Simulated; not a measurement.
SiSbNH2F: results and run times by method

SiSbNH2F (SMILES N=[Si]=[SbH+][F]) has 6 atoms, and is taken here with a charge of +1 and with spin multiplicity 1. A run at the r²SCAN-D4/def2-SVP level (82 basis functions) took 1.4 s, on 2 threads of an Arm Neoverse V2. Every run below took under ten seconds.

Neighbour distances include: Si–Sb 2.66 Å, Sb–F 1.98 Å, Si–N 1.59 Å, Sb–H 1.70 Å. Single points, run with an electronic-structure code. Each one ran with 2 threads of an Arm Neoverse V2.

Method     Basis                    Energy (hartree)  HOMO–LUMO gap (eV)  Wall time  Notes
r²SCAN-D4  def2-SVP (82 functions)  −685.00016        3.34                1.4 s      no search from other starts; core potential
HF         STO-3G (48 functions)    −6689.63848       –                   0.36 s

No cost ratio is given, since the runs differ in settings.

The r²SCAN-D4/def2-SVP run was launched with:
    dft run input.yaml --threads 2 --pin off --max-ram 4350MiB --events-out events.jsonl --progress --plain --runs-dir runs

Times are wall-clock times, each measured once on a shared host, where other jobs can slow it. The program was a development build of December 2026, and later builds may differ in speed. Unless noted, its times include a search for a lower state from other starts. The results hold for the settings shown, and need not be converged.
